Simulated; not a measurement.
# Timings for GeSb2Te4: PBE, PBE0 and more

The system is a crystal of composition GeSb2Te4. A run at the PBE0 level (7 atoms, 6×6×6 k mesh) took 3.6 min, on one NVIDIA H100 GPU and 2 threads of an AMD EPYC 7R13 (Zen 3).

Cell: 7 atoms, space group R-3m, edges of 13.461 Å, angles of 18.5°, 30.52 Å³ per atom. Single points with forces and stress, computed with an electronic-structure code. Settings: no spin polarisation.

| Method | Basis | k mesh | Gap (eV) | Pressure (GPa) | Largest force (eV/Å) | Wall time | Hardware | Notes |
| --- | --- | --- | --- | --- | --- | --- | --- | --- |
| PBE | PAW, 420 eV | 6×6×6 | none | 0.0 | 0.099 | 12 s | 2 threads, Arm Neoverse V2 |  |
| r²SCAN | PAW, 500 eV | 7×7×7 | none | −0.9 | 0.212 | 1.7 min | 4 threads, Intel Xeon at 2.5 GHz (Skylake/Cascade Lake) | also bands on a path, fields on a grid and band characters |
| PBE0 | PAW, 420 eV | 6×6×6 | none | −2.0 | 0.409 | 3.6 min | 1 × NVIDIA H100 + 2 threads, AMD EPYC 7R13 (Zen 3) | also fields on a grid |

No ratio to PBE is drawn for r²SCAN or PBE0, since the runs differ in hardware and settings.

The starting cell is the same as above. Relaxations of cell and atoms, computed with an electronic-structure code. Settings: no spin polarisation.

| Method | Basis | k mesh | Relaxed volume (Å³/atom) | Gap (eV) | Wall time | Hardware |
| --- | --- | --- | --- | --- | --- | --- |
| PBE | PAW, 420 eV | 12×12×12 | 30.45 | none | 7.8 min | 1 thread, AMD EPYC 7R13 (Zen 3) |
| r²SCAN | PAW, 500 eV | 7×7×7 | 29.91 | none | 3.5 min | 4 threads, Intel Xeon at 2.5 GHz (Skylake/Cascade Lake) |

No cost ratio is given, since the runs differ in hardware and settings.

The r²SCAN (relaxation) run was launched with `dft run input.yaml --threads 4 --pin off --max-ram 11264MiB --backend cpu --events-out ev --progress --plain --runs-dir out`.

Each time is the wall time of a single run on a shared host, where other jobs can slow it. Other jobs may have used the GPU too. The times of the program are those of a development build of December 2026. Results belong to these settings; their convergence is not shown here.
